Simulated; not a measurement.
# The cost of calculations on C5H10O2

C5H10O2 (SMILES CC(C)(C)C(=O)O) has 17 atoms, and is taken here as neutral and with spin multiplicity 3, which need not be its ground state. A run at the B3LYP/6-31G* level (125 basis functions) needed 23 s, on 1 thread of an Intel Xeon Platinum 8559C (Emerald Rapids). Every run below took under a minute.

Neighbour distances: C–O 1.20 to 1.35 Å, C–C 1.52 to 1.53 Å, O–H 0.97 Å, C–H 1.09 Å. Single points, computed with an electronic-structure code. Settings: unrestricted. Each one ran with 1 thread of an Intel Xeon Platinum 8559C (Emerald Rapids).
- HF (3-21G, 83 functions): 5.7 s; energy −342.83705 hartree
- B3LYP (6-31G*, 125 functions): 23 s; energy −346.82521 hartree

No cost ratio is given, since the runs differ in settings.

The B3LYP/6-31G* run was launched with `dft run run.yaml --threads 1 --pin off --max-ram 3480MiB --events-out events.jsonl --progress --plain --runs-dir runs`.

Each time is the wall time of a single run on a host shared with other jobs, which makes it rough. The times of the program are those of a development build of December 2026. Unless noted, its times include a search for a lower state from other starts. Results belong to these settings; their convergence is not shown here.
